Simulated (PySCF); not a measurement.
C2H4O, SMILES `CC=O`.

Method: B3LYP/def2-SVP; geometry: GFN2-xTB; program: PySCF.

The calculation's input:

```python
import numpy as np
from pyscf import gto, scf, dft
from pyscf.scf import atom_ks, atom_hf
from scipy.linalg import block_diag

def solve(mol, dm0=None, hcore=None):
    mf = (dft.UKS if mol.spin else dft.RKS)(mol, xc='b3lyp')
    mf.grids.level = 3
    mf = mf.density_fit(auxbasis='def2-universal-jkfit')
    mf.conv_tol, mf.max_cycle = 1e-9, 80
    if hcore is not None:
        mf.get_hcore = lambda *args: hcore
    mf.kernel(dm0)
    if not mf.converged:
        mf = mf.newton().run(mf.mo_coeff, mf.mo_occ, max_cycle=30)
    assert mf.converged, 'SCF not converged'
    return mf

mol = gto.M(atom='''
C      1.16414    -0.14693     0.00026
C     -0.23185     0.38852     0.00006
O     -1.23191    -0.26996    -0.00006
H      1.68995     0.22461     0.87715
H      1.16111    -1.23349     0.00125
H      1.68881     0.22230    -0.87995
H     -0.27831     1.49666     0.00007
''', basis='def2-svp', charge=0, spin=0, verbose=4)
mf = solve(mol)
mf.analyze()
# spherically averaged free atoms, for the promolecule
atm = atom_ks.get_atm_nrks(mol, xc='b3lyp')
pro = block_diag(*[(atm[a[0]][2] * atm[a[0]][3]) @ atm[a[0]][2].T for a in mol._atom])
np.savez('result.npz', e=mf.e_tot, c=mf.mo_coeff, occ=mf.mo_occ, eps=mf.mo_energy, pro=pro, dip=mf.dip_moment(verbose=0), s2=mf.spin_square()[0])
```

Command:

```sh
OMP_NUM_THREADS=1 python input.py
```

24 s on 1 thread of Intel(R) Xeon(R) Processor @ 2.30GHz, with other jobs on the host, peak memory 0.3 GiB

[The picture that belongs here is missing.]

Deformation density (molecule less spherical free atoms at the same positions), surfaces at ±0.3 e/Å³; light blue: gain, orange: loss.

Q: Which bonds collect the most charge, and which the least?

A: C2–H7: +0.72 e/Å³ at the bond critical point (bond length 1.11 Å, Mayer order 0.9). C1–H5: +0.69 e/Å³ at the bond critical point (bond length 1.09 Å, Mayer order 1.0). C1–H4 and C1–H6: +0.65 e/Å³ at the bond critical point (bond length 1.09 Å, Mayer order 0.9). C2–O3: +0.61 e/Å³ at the bond critical point (bond length 1.20 Å, Mayer order 2.2). C1–C2: +0.54 e/Å³ at the bond critical point (bond length 1.50 Å, Mayer order 1.0). In all, 1.6 electrons are displaced relative to the promolecule.
